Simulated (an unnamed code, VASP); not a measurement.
# SeI2: results and run times by method

The system is a crystal of composition SeI2. A relaxation of cell and atoms at the r²SCAN+rVV10 level (3 atoms, 6×6×4 k mesh) finished in 14 min in VASP, with 1 MPI rank on an AMD EPYC (Zen 5).

Starting cell: 3 atoms, space group P-3m1, edges of 4.588, 4.588 and 5.205 Å, angles of 90°, 90° and 120°, 31.62 Å³ per atom. Relaxation of cell and atoms, run with VASP 6.6.1. Settings: plane waves to 550 eV with PAW (I, Se); a 6×6×4 k mesh; no spin polarisation. r²SCAN+rVV10 took 14 min with 1 MPI rank on an AMD EPYC (Zen 5). Result: relaxed volume 32.75 Å³/atom, no gap.

The time of r²SCAN+rVV10 includes a first relaxation with PBE, which took 2.2 min.

Starting cell: 3 atoms, space group P-3m1, edges of 4.562, 4.562 and 7.466 Å, angles of 90°, 90° and 120°, 44.85 Å³ per atom. Relaxation of cell and atoms, run with the unnamed code. Further output: fields on a grid. Settings: plane waves to 420 eV with PAW; a 6×6×4 k mesh; no spin polarisation; PBEsol. Result: relaxed volume 31.62 Å³/atom, no gap.

Each step of the r²SCAN+rVV10 run was launched with `mpirun -np 1 vasp_std > vasp.out`.

Each time is the wall time of a single run on a shared host, where other jobs can slow it. The unnamed code was a development build of December 2026. The results hold for the settings shown, and need not be converged.
